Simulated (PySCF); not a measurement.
# The cost of calculations on C3H7FO2Si2

C3H7FO2Si2 (SMILES O=C([SiH3])C(F)=C(O)[SiH3]) has 15 atoms, and is taken here as neutral and with spin multiplicity 1. An NMR calculation at the PBE0/pcSseg-1 level (185 basis functions) finished in 20 s in PySCF, on 1 thread of an Intel Xeon 6975P-C (Granite Rapids). Every run below took under a minute.

Neighbour distances include: Si–C 1.91 to 1.92 Å, C–F 1.37 Å, C–O 1.24 to 1.33 Å, C–C 1.36 to 1.44 Å. NMR calculation, computed with PySCF 2.14.0 (with in-house routines). Settings: pcSseg-1 (185 functions); density fitting. PBE0 took 20 s on 1 thread of an Intel Xeon 6975P-C (Granite Rapids). Result: mean C shielding −1.0 ppm, mean H shielding 26.27 ppm, HOMO–LUMO gap 4.91 eV.

Another geometry was used too. Neighbour distances include: Si–C 1.90 to 1.92 Å, C–F 1.38 Å, C–O 1.22 to 1.35 Å, C–C 1.35 to 1.46 Å. NMR calculation, run with PySCF 2.14.0 (with in-house routines). Settings: pcSseg-1 (185 functions); density fitting. revPBE took 35 s on 1 thread of an Arm Neoverse V2. Result: mean C shielding 7.6 ppm, mean H shielding 27.12 ppm, HOMO–LUMO gap 2.62 eV.

Each time is the wall time of a single run on a host shared with other jobs, which makes it rough. The results hold for the settings shown, and need not be converged.
